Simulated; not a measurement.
# InAlBBrF: results and run times by method

InAlBBrF has 5 atoms, and is taken here with a charge of +1 and with spin multiplicity 1. A run at the CCSD(T)/def2-SVP level (104 basis functions) finished in 13 s, on 2 threads of an Arm Neoverse V1.

Neighbour distances: In–Al 3.09 Å, In–B 2.70 Å, Al–Br 2.22 Å, B–F 1.25 Å. Single points, run with an electronic-structure code. Settings: core potential. Each run used 2 threads of an Arm Neoverse V1.
- MP2 (def2-TZVPP, 202 functions; 20 frozen orbitals): 8.7 s; energy −3128.51158 hartree, correlation energy −0.91391 hartree
- CCSD(T) (def2-SVP, 104 functions; 20 frozen orbitals): 13 s; energy −3127.66991 hartree, correlation energy −0.63532 hartree

No ratio is drawn from the two times, since the runs differ in settings.

The CCSD(T)/def2-SVP run was launched with `dft run input.yaml --threads 2 --pin off --max-ram 4350MiB --events-out events.jsonl --progress --plain --runs-dir runs`.

Times are wall-clock times, each measured once on a shared host, where other jobs can slow it. The program was a development build of December 2026, and later builds may differ in speed. Unless noted, its times include a search for a lower state from other starts. The results hold for the settings shown, and need not be converged.
